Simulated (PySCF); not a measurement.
# C3H5OS at 5 levels of theory: results, times and hardware

C3H5OS (SMILES OCC=C[S-]) has 10 atoms, and is taken here with a charge of −1 and with spin multiplicity 1. A run at the CCSD/6-31G level (59 basis functions) finished in 5.7 s in PySCF, on 1 thread of an Arm Neoverse V1. Every run below took under a minute.

Neighbour distances include: C–S 1.72 Å, C–O 1.40 Å, C–C 1.34 to 1.50 Å, O–H 0.99 Å. Single points, computed with PySCF 2.14.0. Hardware for each run: 1 thread of an Arm Neoverse V1.
- PBE (6-31+G*, 104 functions; also forces): 56 s; energy −590.34205 hartree, HOMO–LUMO gap 2.98 eV
- HF (def2-SVP, 99 functions; also forces): 8.4 s; energy −588.61541 hartree, HOMO–LUMO gap 11.46 eV
- B3LYP (def2-SVP, 99 functions; also forces): 47 s; energy −590.49856 hartree, HOMO–LUMO gap 5.29 eV
- PBE0 (def2-SVP, 99 functions; also forces): 45 s; energy −590.12497 hartree, HOMO–LUMO gap 5.71 eV
- CCSD (6-31G, 59 functions; 9 frozen orbitals): 5.7 s; energy −589.24835 hartree, correlation energy −0.48238 hartree

On like hardware and at like settings, PBE0/def2-SVP took about 5.3 times as long as HF/def2-SVP. No ratio to HF/def2-SVP is drawn for CCSD/6-31G, since the runs differ in settings. The highest filled level lies above zero in at least one run, where the extra charge is then held only by the finite basis.

The CCSD/6-31G run was launched with `OMP_NUM_THREADS=1 python calc.py`.

Each time is the wall time of a single run on a shared host, where other jobs can slow it. Results belong to these settings; their convergence is not shown here.
